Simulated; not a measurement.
# The cost of calculations on B4P5H16

B4P5H16 has 25 atoms, and is taken here as neutral and with spin multiplicity 2. A run at the PBE0-D4/def2-TZVP level (405 basis functions) took 82 s, on 4 threads of an Intel Xeon Platinum 8259CL (Cascade Lake). Every run below took under five minutes.

Neighbour distances: B–P 1.94 to 1.96 Å, P–H 1.41 to 1.42 Å, B–H 1.21 Å. Single points, run with an electronic-structure code. Settings: def2-TZVP (405 functions); unrestricted; no search from other starts. Hardware for each run: 4 threads of an Intel Xeon Platinum 8259CL (Cascade Lake).

| Method | Energy (hartree) | Wall time | Notes |
| --- | --- | --- | --- |
| PBE-D4 | −1814.93266 | 41 s | started from an earlier run |
| PBE0-D4 | −1815.12092 | 82 s |  |

No ratio is drawn from the two times, since the runs differ in settings.

The PBE0-D4 run was launched with `dft run in.yaml --threads 4 --pin off --events-out ev --progress --plain --max-ram 6963MiB`.

Each time is the wall time of a single run on a shared host, where other jobs can slow it. The program was a development build of December 2026, and later builds may differ in speed. Results belong to these settings; their convergence is not shown here.
